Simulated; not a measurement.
# Timings for C2H6FNSi2: LDA, CCSD(T) and more

C2H6FNSi2 has 12 atoms, and is taken here as neutral and with spin multiplicity 1. A run at the CCSD(T)/def2-TZVPP level (292 basis functions) took 5.8 min, on 4 threads of an Arm Neoverse V2. Every run below took under ten minutes.

Neighbour distances include: Si–F 1.64 Å, Si–N 1.90 Å, Si–C 1.86 to 1.95 Å, C–N 1.28 Å. Single points, computed with an electronic-structure code. Each run used 4 threads of an Arm Neoverse V2.

| Method | Basis | Energy (hartree) | Correlation energy (hartree) | HOMO–LUMO gap (eV) | Dipole (D) | Wall time | Notes |
| --- | --- | --- | --- | --- | --- | --- | --- |
| LDA | def2-TZVPP (292 functions) | −809.39539 | – | 2.26 | – | 1.6 s |  |
| BLYP-D4 | def2-TZVPP (292 functions) | −813.49436 | – | 2.47 | – | 2.8 s |  |
| B97M-V | def2-TZVPP (292 functions) | −813.34373 | – | 2.95 | – | 11 s |  |
| r²SCAN-D4 | def2-TZVPP (292 functions) | −813.36189 | – | 2.74 | 3.93 | 6.0 s | also forces |
| HF | def2-SVP (122 functions) | −810.62243 | – | – | 4.08 | 0.90 s | also forces |
| HSE06-D4 | def2-TZVPP (292 functions) | −813.01618 | – | 3.79 | – | 4.3 s |  |
| PBE0-D4 | def2-TZVPP (292 functions) | −813.04121 | – | 4.58 | – | 4.1 s |  |
| ωB97X-V | def2-TZVPP (292 functions) | −813.36593 | – | 9.16 | – | 11 s |  |
| PBE-QIDH | def2-TZVPP (292 functions) | −812.82623 | – | – | – | 8.0 s | 14 frozen orbitals |
| MP2 | def2-QZVPP (548 functions) | −812.22611 | −1.08274 | – | – | 34 s | 14 frozen orbitals |
| RPA@PBE | def2-TZVPP (292 functions) | −812.69237 | −1.65446 | – | – | 8.0 s | 14 frozen orbitals |
| CCSD(T) | def2-TZVPP (292 functions) | −812.21048 | −1.09611 | – | – | 5.8 min | 14 frozen orbitals |

On like hardware and at like settings, PBE-QIDH/def2-TZVPP took about 4.9 times as long as LDA/def2-TZVPP, RPA@PBE/def2-TZVPP about 4.9 times and CCSD(T)/def2-TZVPP about 210 times. No ratio to LDA/def2-TZVPP is drawn for r²SCAN-D4/def2-TZVPP or MP2/def2-QZVPP, since the runs differ in settings.

The CCSD(T)/def2-TZVPP run was launched with `dft run in.yaml --threads 4 --pin off --events-out ev --progress --plain --max-ram 10444MiB`.

Times are wall-clock times, each measured once on a host shared with other jobs, which makes it rough. The times of the program are those of a development build of December 2026. Unless noted, its times include a search for a lower state from other starts. The results hold for the settings shown, and need not be converged.
